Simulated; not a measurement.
# How long does B2PLYP take for C7H6O?

C7H6O has 14 atoms, and is taken here with a charge of −1 and with spin multiplicity 2. A run at the B2PLYP/def2-TZVPPD level finished in 40 s, on 8 threads of an Intel Xeon at 2.7 GHz. Every run below took under a minute.

Neighbour distances: C–O 1.26 Å, C–C 1.38 to 1.44 Å, C–H 1.08 to 1.09 Å. Single points, run with an electronic-structure code. Settings: def2-TZVPPD; unrestricted. Each one ran with 8 threads of an Intel Xeon at 2.7 GHz.

| Method | Energy (hartree) | Wall time | Notes |
| --- | --- | --- | --- |
| LDA | −342.68575 | 12 s |  |
| PBE-D4 | −345.29494 | 12 s |  |
| r²SCAN-D4 | −345.51921 | 18 s |  |
| B3LYP-D4 | −345.73788 | 27 s |  |
| PBE0-D4 | −345.31065 | 19 s |  |
| ωB97M-V | −345.56870 | 55 s |  |
| B2PLYP | −345.41478 | 40 s | 8 frozen orbitals |

No ratio to PBE-D4 is drawn for the higher levels, because of searches for a lower state.

The B2PLYP run was launched with `dft run input.yaml --threads 8 --pin off --max-ram 22528MiB --backend cpu --events-out ev --progress --plain --runs-dir out`.

Each time is the wall time of a single run on a shared host, where other jobs can slow it. The times of the program are those of a development build of December 2026. Unless noted, its times include a search for a lower state from other starts. The results hold for the settings shown, and need not be converged.
